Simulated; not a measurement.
# GaNH4OCl2: results and run times by method

GaNH4OCl2 has 9 atoms, and is taken here as neutral and with spin multiplicity 1. A geometry optimisation at the r²SCANh/def2-SVP level (116 basis functions) took 81 s, on 4 threads of an Arm Neoverse V2. Every run below took under five minutes.

Neighbour distances at the start include: Ga–Cl 2.13 Å, Ga–O 1.76 Å, Ga–N 1.89 Å, Cl–H 1.34 Å. No bond of normal length joins GaNH3OCl and HCl, which come within 2.25 Å. Geometry optimisation, run with an electronic-structure code. Settings: def2-SVP (116 functions). r²SCANh took 81 s on 4 threads of an Arm Neoverse V2. Result: energy −2977.04116 hartree, dipole 5.10 D.

Neighbour distances at the start include: Ga–Cl 2.15 Å, Ga–O 1.79 Å, Ga–N 1.91 Å, Cl–H 1.35 Å. No bond of normal length joins GaNH3OCl and HCl, which come within 2.25 Å. Geometry optimisation, computed with an electronic-structure code. Settings: def2-SVP (116 functions). PBE took 24 s on 4 threads of an Arm Neoverse V2. Result: energy −2976.36445 hartree, dipole 4.94 D.

The r²SCANh run was launched with `dft run input.yaml --threads 4 --pin off --max-ram 5120MiB --backend cpu --events-out ev --progress --plain --runs-dir out`.

Times are wall-clock times, each measured once on a host shared with other jobs, which makes it rough. The program was a development build of December 2026, and later builds may differ in speed. Unless noted, its times include a search for a lower state from other starts. Results belong to these settings; their convergence is not shown here.
